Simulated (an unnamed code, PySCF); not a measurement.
# CH7ClOSi2: results and run times by method

CH7ClOSi2 (SMILES CO[SiH]([SiH3])Cl) has 12 atoms, and is taken here as neutral and with spin multiplicity 1. A run at the CCSD(T)/def2-TZVPP level (286 basis functions) finished in 3.7 min in the unnamed code, on 4 threads of an Arm Neoverse V2.

Neighbour distances include: Si–Cl 2.07 Å, Si–Si 2.33 Å, Si–O 1.63 Å, C–O 1.41 Å. Single points, run with the unnamed code. Each one ran with 4 threads of an Arm Neoverse V2.

| Method | Basis | Energy (hartree) | Correlation energy (hartree) | HOMO–LUMO gap (eV) | Dipole (D) | Wall time | Notes |
| --- | --- | --- | --- | --- | --- | --- | --- |
| LDA | def2-TZVPP (286 functions) | −1152.13002 | – | 5.68 | – | 1.4 s |  |
| BLYP-D4 | def2-TZVPP (286 functions) | −1156.85606 | – | 5.91 | – | 2.4 s |  |
| B97M-V | def2-TZVPP (286 functions) | −1156.59951 | – | 6.31 | – | 12 s |  |
| r²SCAN-D4 | def2-TZVPP (286 functions) | −1156.74383 | – | 6.40 | 1.41 | 6.0 s | also forces |
| HSE06-D4 | def2-TZVPP (286 functions) | −1156.34058 | – | 7.15 | – | 4.3 s |  |
| PBE0-D4 | def2-TZVPP (286 functions) | −1156.36829 | – | 7.92 | – | 3.9 s |  |
| ωB97X-V | def2-TZVPP (286 functions) | −1156.69379 | – | 12.29 | – | 9.5 s |  |
| B2PLYP | def2-TZVPP (286 functions) | −1156.42659 | – | – | – | 6.0 s | 17 frozen orbitals |
| MP2 | def2-QZVPP (534 functions) | −1155.29475 | −0.91490 | – | – | 25 s | 17 frozen orbitals |
| RPA@PBE | def2-TZVPP (286 functions) | −1155.72737 | −1.45406 | – | – | 6.5 s | 17 frozen orbitals |
| CCSD(T) | def2-TZVPP (286 functions) | −1155.28815 | −0.94495 | – | – | 3.7 min | 17 frozen orbitals |

With matching settings and hardware, B2PLYP/def2-TZVPP took about 4.1 times as long as LDA/def2-TZVPP, RPA@PBE/def2-TZVPP about 4.5 times and CCSD(T)/def2-TZVPP about 150 times. No ratio to LDA/def2-TZVPP is drawn for r²SCAN-D4/def2-TZVPP or MP2/def2-QZVPP, since the runs differ in settings.

Neighbour distances include: Si–Cl 2.07 Å, Si–Si 2.33 Å, Si–O 1.63 Å, C–O 1.41 Å. Single points, run with PySCF 2.14.0. Each run used 1 thread of an Intel Xeon at 2.7 GHz.

| Method | Basis | Energy (hartree) | HOMO–LUMO gap (eV) | Dipole (D) | Notes |
| --- | --- | --- | --- | --- | --- |
| BP86 | 6-311G** (156 functions) | −1156.95065 | 6.05 | 1.71 | also forces |
| TPSS | cc-pVDZ (117 functions) | −1156.88683 | 6.39 | 1.53 | also forces |
| HF | def2-SVP (117 functions) | −1153.83364 | 14.53 | 1.69 | also forces |
| PBE0 | def2-SVP (117 functions) | −1155.85338 | 8.17 | 1.51 | also forces |
| B2PLYP | 6-31G (71 functions) | −1155.96972 | – | – | 17 frozen orbitals |

The CCSD(T)/def2-TZVPP run was launched with `dft run in.yaml --threads 4 --pin off --events-out ev --progress --plain --max-ram 10444MiB`.

Each time is the wall time of a single run on a host shared with other jobs, which makes it rough. The times of the unnamed code are those of a development build of December 2026. Unless noted, its times include a search for a lower state from other starts. Results belong to these settings; their convergence is not shown here.
